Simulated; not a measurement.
LiLa35O54 at 2 levels of theory: results, times and hardware

The system is a supercell of composition LiLa35O54. A run at the r²SCAN level (90 atoms, 1×1×1 k mesh) took 1.8 min, on 8 threads of an Intel Xeon at 2.5 GHz (Skylake/Cascade Lake).

Cell: 90 atoms, edges of 11.822, 11.822 and 12.376 Å, angles of 90°, 90° and 120°, 16.64 Å³ per atom. Single points with forces, computed with an electronic-structure code. Settings: a 1×1×1 k mesh; no spin polarisation. Each run used 8 threads of an Intel Xeon at 2.5 GHz (Skylake/Cascade Lake).

Method  Basis                         Gap (eV)  Largest force (eV/Å)  Wall time  Notes
PBE     PAW (an earlier set), 420 eV  none      0.014                 16 s       started from an earlier run
r²SCAN  PAW (an earlier set), 500 eV  none      0.051                 1.8 min

No ratio is drawn from the two times, since the runs differ in settings.

The r²SCAN run was launched with:
    dft run input.yaml --threads 8 --pin off --max-ram 19783MiB --backend cpu --events-out ev --progress --plain --runs-dir out

Each time is the wall time of a single run on a host shared with other jobs, which makes it rough. The times of the program are those of a development build of December 2026. The 1×1×1 mesh is coarse, and a denser one would cost more. Results belong to these settings; their convergence is not shown here.
